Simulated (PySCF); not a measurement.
# The cost of calculations on C6H5N

C6H5N (SMILES CC(C#N)=C1C=C1) has 12 atoms, and is taken here as neutral and with spin multiplicity 1. An NMR calculation at the PBE0/pcSseg-1 level (144 basis functions) needed 13 s in PySCF, on 1 thread of an Arm Neoverse V1. Every run below took under a minute.

Neighbour distances: C–N 1.15 Å, C–C 1.33 to 1.51 Å, C–H 1.06 to 1.09 Å. NMR calculations with field gradients, run with PySCF 2.14.0 (with in-house routines). Settings: pcSseg-1 (144 functions); density fitting. Hardware for each run: 1 thread of an Arm Neoverse V1.
- LC-ωPBE: 23 s; mean C shielding 82.6 ppm, mean H shielding 27.24 ppm, HOMO–LUMO gap 10.17 eV
- PBE0: 13 s; mean C shielding 81.5 ppm, mean H shielding 27.15 ppm, HOMO–LUMO gap 5.23 eV

No cost ratio is given, since the runs differ in settings.

Times are wall-clock times, each measured once on a shared host, where other jobs can slow it. Results belong to these settings; their convergence is not shown here.
